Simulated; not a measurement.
# The cost of calculations on CBOP

CBOP has 4 atoms, and is taken here with a charge of −1 and with spin multiplicity 2. A run at the r²SCAN-D4/def2-SVPD level (87 basis functions) needed 4.2 s, on 1 thread of an Arm Neoverse V1. Every run below took under ten seconds.

Neighbour distances include: P–O 1.90 Å, C–P 1.85 Å, B–P 1.96 Å, B–O 1.32 Å. Single points, computed with an electronic-structure code. Settings: unrestricted. Each one ran with 1 thread of an Arm Neoverse V1.

| Method | Basis | Energy (hartree) | Wall time | Notes |
| --- | --- | --- | --- | --- |
| r²SCAN-D4 | def2-SVPD (87 functions) | −479.15875 | 4.2 s | no search from other starts |
| HF | STO-3G (24 functions) | −472.18787 | 0.46 s |  |

No cost ratio is given, since the runs differ in settings.

The r²SCAN-D4/def2-SVPD run was launched with `dft run input.yaml --threads 1 --pin off --max-ram 2610MiB --events-out events.jsonl --progress --plain --runs-dir runs`.

Times are wall-clock times, each measured once on a host shared with other jobs, which makes it rough. The times of the program are those of a development build of December 2026. Unless noted, its times include a search for a lower state from other starts. Results belong to these settings; their convergence is not shown here.
